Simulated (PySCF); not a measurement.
What CAM-B3LYP and WP04 cost for C9H10O

C9H10O (SMILES C=CCOc1ccccc1) has 20 atoms, and is taken here as neutral and with spin multiplicity 1. An NMR calculation at the WP04/pcSseg-1 level (220 basis functions) took 34 s in PySCF, on 1 thread of an Arm Neoverse V2.

Neighbour distances: C–O 1.36 to 1.41 Å, C–C 1.32 to 1.50 Å, C–H 1.08 to 1.10 Å. NMR calculation, computed with PySCF 2.14.0 (with in-house routines). Settings: 6-31G* (160 functions); density fitting. CAM-B3LYP took 33 s on 1 thread of an Intel Xeon Platinum 8488C (Sapphire Rapids). Result: mean C shielding 79.9 ppm, mean H shielding 26.27 ppm, HOMO–LUMO gap 8.80 eV.

Another geometry was used too. Neighbour distances: C–O 1.35 to 1.41 Å, C–C 1.33 to 1.50 Å, C–H 1.09 to 1.11 Å. NMR calculation with field gradients, computed with PySCF 2.14.0 (with in-house routines). Settings: pcSseg-1 (220 functions); density fitting; continuum solvent, chloroform. WP04 took 34 s on 1 thread of an Arm Neoverse V2. Result: mean C shielding 45.9 ppm, mean H shielding 25.50 ppm, HOMO–LUMO gap 5.28 eV.

Times are wall-clock times, each measured once on a host shared with other jobs, which makes it rough. The results hold for the settings shown, and need not be converged.
